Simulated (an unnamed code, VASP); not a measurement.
# The cost of calculations on CaSiI6

The system is a crystal of composition CaSiI6. A relaxation of cell and atoms at the r²SCAN+rVV10 level (8 atoms, 4×4×4 k mesh) needed 65 min in VASP, with 1 MPI rank on an Intel Xeon (Emerald Rapids).

Starting cell: 8 atoms, space group Fm-3m, edges of 8.107 Å, angles of 60°, 47.10 Å³ per atom. Relaxation of cell and atoms, computed with VASP 6.6.1. Settings: plane waves to 550 eV with PAW (Ca_sv, I, Si); a 4×4×4 k mesh; no spin polarisation. r²SCAN+rVV10 took 65 min with 1 MPI rank on an Intel Xeon (Emerald Rapids). Result: relaxed volume 47.88 Å³/atom, no gap.

The time of r²SCAN+rVV10 includes a first relaxation with PBE, which took 5.7 min.

Starting cell: 8 atoms, space group Fm-3m, edges of 7.983 Å, angles of 60°, 44.96 Å³ per atom. Relaxation of cell and atoms, computed with the unnamed code. Further output: fields on a grid. Settings: plane waves to 420 eV with PAW; a 4×4×4 k mesh; no spin polarisation; PBEsol. Result: relaxed volume 47.10 Å³/atom, no gap.

Each step of the r²SCAN+rVV10 run was launched with `mpirun -np 1 vasp_std > vasp.out`.

Each time is the wall time of a single run on a host shared with other jobs, which makes it rough. The results hold for the settings shown, and need not be converged.
